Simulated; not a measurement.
# The cost of calculations on TiAl6

TiAl6 has 7 atoms, and is taken here with a charge of +1 and with spin multiplicity 2. A run at the RPA@PBE/def2-TZVP level (267 basis functions) took 23 s, on 4 threads of an Arm Neoverse V1, building on an earlier run. Every run below took under five minutes.

Neighbour distances: Ti–Al 2.60 to 2.83 Å, Al–Al 2.48 to 2.89 Å. Single points, computed with an electronic-structure code. Settings: unrestricted; no search from other starts.

| Method | Basis | Energy (hartree) | Correlation energy (hartree) | Wall time | Hardware | Notes |
| --- | --- | --- | --- | --- | --- | --- |
| PBE-D4 | def2-TZVP (267 functions) | −2302.84236 | – | 19 s | 4 threads, Arm Neoverse V1 | started from an earlier run |
| r²SCAN-D4 | def2-TZVP (267 functions) | −2303.64054 | – | 75 s | 4 threads, Arm Neoverse V2 | started from an earlier run |
| HF | 6-31G (105 functions) | −2299.39062 | – | 9.0 s | 4 threads, Arm Neoverse V1 |  |
| B3LYP-D4 | 6-31G (105 functions) | −2303.66736 | – | 14 s | 4 threads, Arm Neoverse V1 |  |
| PBE0-D4 | def2-TZVP (267 functions) | −2302.95026 | – | 2.3 min | 4 threads, Arm Neoverse V1 | started from an earlier run |
| r²SCANh-D4 | def2-TZVP (267 functions) | −2303.60850 | – | 3.1 min | 4 threads, Arm Neoverse V1 | started from an earlier run |
| MP2 | def2-TZVP (267 functions) | −2300.32876 | −0.67165 | 49 s | 4 threads, Arm Neoverse V1 | 35 frozen orbitals; started from an earlier run |
| RPA@PBE | def2-TZVP (267 functions) | −2300.81562 | −1.37977 | 23 s | 4 threads, Arm Neoverse V1 | 35 frozen orbitals; started from an earlier run |

With matching settings and hardware, B3LYP-D4/6-31G took about 1.6 times as long as HF/6-31G. No ratio to HF/6-31G is drawn for the other higher levels, since the runs differ in settings. ⟨S²⟩ of the unrestricted determinant reaches 3.64, against 0.75 for a pure spin state.

The RPA@PBE/def2-TZVP run was launched with `dft run in.yaml --threads 4 --pin off --events-out ev --progress --plain --max-ram 4787MiB`.

Times are wall-clock times, each measured once on a shared host, where other jobs can slow it. The times of the program are those of a development build of December 2026. Results belong to these settings; their convergence is not shown here.
